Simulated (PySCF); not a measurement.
# C4H6F2O2 at 2 levels of theory: results, times and hardware

C4H6F2O2 (SMILES FC1COCC(F)O1) has 14 atoms, and is taken here as neutral and with spin multiplicity 1. An NMR calculation at the PBE0/pcSseg-1 level (166 basis functions) took 9.9 s in PySCF, on 1 thread of an AMD EPYC 9R45 (Zen 5). Every run below took under a minute.

Neighbour distances: C–F 1.37 Å, C–O 1.39 to 1.41 Å, C–C 1.53 Å, C–H 1.09 to 1.10 Å. NMR calculations, run with PySCF 2.14.0 (with in-house routines). Settings: density fitting. Hardware for each run: 1 thread of an AMD EPYC 9R45 (Zen 5).
- PBE (6-31G, 84 functions): 7.8 s; mean C shielding 111.8 ppm, mean H shielding 28.28 ppm, HOMO–LUMO gap 6.83 eV
- PBE0 (pcSseg-1, 166 functions; also field gradients): 9.9 s; mean C shielding 98.2 ppm, mean H shielding 27.24 ppm, HOMO–LUMO gap 8.98 eV

No ratio is drawn from the two times, since the runs differ in settings.

Each time is the wall time of a single run on a host shared with other jobs, which makes it rough. The results hold for the settings shown, and need not be converged.
